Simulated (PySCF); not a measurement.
# C3H7FGeSi at 2 levels of theory: results, times and hardware

C3H7FGeSi (SMILES C#C[SiH2][CH2][GeH2][F]) has 13 atoms, and is taken here as neutral and with spin multiplicity 1. An NMR calculation at the PBE0/pcSseg-1 level (168 basis functions) finished in 29 s in PySCF, on 1 thread of an Intel Xeon Platinum 8488C (Sapphire Rapids).

Neighbour distances include: Ge–F 1.76 Å, Ge–C 1.96 Å, Si–C 1.85 to 1.91 Å, C–C 1.20 Å. NMR calculations with field gradients, run with PySCF 2.14.0 (with in-house routines). Settings: pcSseg-1 (168 functions); density fitting. Each run used 1 thread of an Intel Xeon Platinum 8488C (Sapphire Rapids).
- PBE0: 29 s; mean C shielding 122.8 ppm, mean H shielding 28.32 ppm, HOMO–LUMO gap 8.13 eV
- X3LYP: 25 s; mean C shielding 118.6 ppm, mean H shielding 28.45 ppm, HOMO–LUMO gap 7.81 eV

No cost ratio is given, since the runs differ in settings.

Each time is the wall time of a single run on a shared host, where other jobs can slow it. Results belong to these settings; their convergence is not shown here.
